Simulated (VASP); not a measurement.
# The cost of calculations on YIn

The system is a crystal of composition YIn. A relaxation of cell and atoms at the r²SCAN level (2 atoms, 12×12×10 k mesh) needed 28 min in VASP, with 1 MPI rank on an Intel Xeon.

Starting cell: 2 atoms, space group P4/mmm, edges of 3.542, 3.542 and 4.195 Å, angles of 90°, 26.32 Å³ per atom. Relaxations of cell and atoms, run with VASP 6.6.1. Settings: no spin polarisation. Hardware for each run: 1 MPI rank on an Intel Xeon.
- PBEsol (plane waves to 500 eV with PAW (In_d, Y_sv); 7×7×6 mesh): 79 s; relaxed volume 25.45 Å³/atom, no gap
- r²SCAN (plane waves to 550 eV with PAW (In_d, Y_sv); 12×12×10 mesh): 28 min; relaxed volume 26.37 Å³/atom, no gap

No cost ratio is given, since the runs differ in settings. The time of r²SCAN includes a first relaxation with PBE, which took 4.5 min.

Each step of the r²SCAN run was launched with `mpirun -np 1 vasp_std > vasp.out`.

Times are wall-clock times, each measured once on a shared host, where other jobs can slow it. Results belong to these settings; their convergence is not shown here.
